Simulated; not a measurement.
What PBE and CCSD(T) cost for CH3NSSi

CH3NSSi has 7 atoms, and is taken here as neutral and with spin multiplicity 1. A run at the CCSD(T)/def2-TZVPP level (188 basis functions) took 55 s, on 2 threads of an Arm Neoverse V2. Every run below took under a minute.

Neighbour distances include: Si–S 2.18 Å, N–S 1.56 Å, C–S 1.59 Å, Si–N 1.83 Å. Single points, run with an electronic-structure code. Settings: def2-TZVPP (188 functions). Each run used 2 threads of an Arm Neoverse V2.

Method     Energy (hartree)  Correlation energy (hartree)  HOMO–LUMO gap (eV)  Wall time  Notes
PBE-D4     −781.78472        –                             –                   2.3 s
r²SCAN-D4  −782.10278        –                             –                   5.5 s
B3LYP-D4   −782.24300        –                             –                   3.1 s
PBE0-D4    −781.83387        –                             4.73                3.5 s
ωB97M-V    −782.11874        –                             –                   11 s
CCSD(T)    −781.08613        −0.73751                      –                   55 s       12 frozen orbitals

On like hardware and at like settings, r²SCAN-D4 took about 2.4 times as long as PBE-D4, ωB97M-V about 4.6 times and CCSD(T) about 24 times.

The CCSD(T) run was launched with:
    dft run in.yaml --threads 2 --pin off --events-out ev --progress --plain --max-ram 4352MiB

Times are wall-clock times, each measured once on a shared host, where other jobs can slow it. The program was a development build of December 2026, and later builds may differ in speed. Unless noted, its times include a search for a lower state from other starts. The results hold for the settings shown, and need not be converged.
